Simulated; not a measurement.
# Cu2H2 at 2 levels of theory: results, times and hardware

Cu2H2 has 4 atoms, and is taken here with a charge of +1 and with spin multiplicity 2. A geometry optimisation at the ωB97X-V/def2-TZVPP level (156 basis functions) took 63 s, on 4 threads of an Intel Xeon Platinum 8259CL (Cascade Lake).

Neighbour distances at the start: Cu–Cu 2.30 Å, Cu–H 1.84 Å. Geometry optimisation, computed with an electronic-structure code. Settings: def2-TZVPP (156 functions); unrestricted. ωB97X-V took 63 s on 4 threads of an Intel Xeon Platinum 8259CL (Cascade Lake). Result: energy −3281.62669 hartree.

Neighbour distances at the start: Cu–Cu 2.47 Å, Cu–H 1.77 Å. Geometry optimisation, computed with an electronic-structure code. Settings: def2-TZVPP (156 functions); unrestricted. PBE took 34 s on 4 threads of an Intel Xeon Platinum 8259CL (Cascade Lake). Result: energy −3281.46013 hartree.

The ωB97X-V run was launched with `dft run input.yaml --threads 4 --pin off --max-ram 12288MiB --backend cpu --events-out ev --progress --plain --runs-dir out`.

Times are wall-clock times, each measured once on a shared host, where other jobs can slow it. The times of the program are those of a development build of December 2026. Unless noted, its times include a search for a lower state from other starts. Results belong to these settings; their convergence is not shown here.
